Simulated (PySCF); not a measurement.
# LuH14O7: results and run times by method

LuH14O7 has 22 atoms, and is taken here with a charge of +3 and with spin multiplicity 1. A run at the B3LYP level (201 basis functions) needed 16 s in PySCF, on 4 threads of an Intel Xeon 6975P-C (Granite Rapids), building on an earlier run. Every run below took under a minute.

Neighbour distances: Lu–O 2.31 to 2.40 Å, O–H 0.98 Å. Single points with forces, run with PySCF 2.14.0. Settings: Lu lcecp-1-SVP with ECP60, O def2-SVP, H def2-SVP (201 functions); density fitting; 14 f electrons in the core, outside the multiplicity; started from an earlier run. Each one ran with 4 threads of an Intel Xeon 6975P-C (Granite Rapids).

| Method | Energy (hartree) | HOMO–LUMO gap (eV) | Wall time |
| --- | --- | --- | --- |
| BP86 | −573.86063 | 5.35 | 16 s |
| HF | −570.67253 | 16.86 | 6.0 s |
| B3LYP | −573.83758 | 7.74 | 16 s |
| TPSSh | −573.77887 | 6.93 | 23 s |

No ratio to BP86 is drawn for B3LYP or TPSSh, because of a start from an earlier run.

The B3LYP run was launched with `OMP_NUM_THREADS=4 python run.py`.

Each time is the wall time of a single run on a shared host, where other jobs can slow it. Results belong to these settings; their convergence is not shown here.
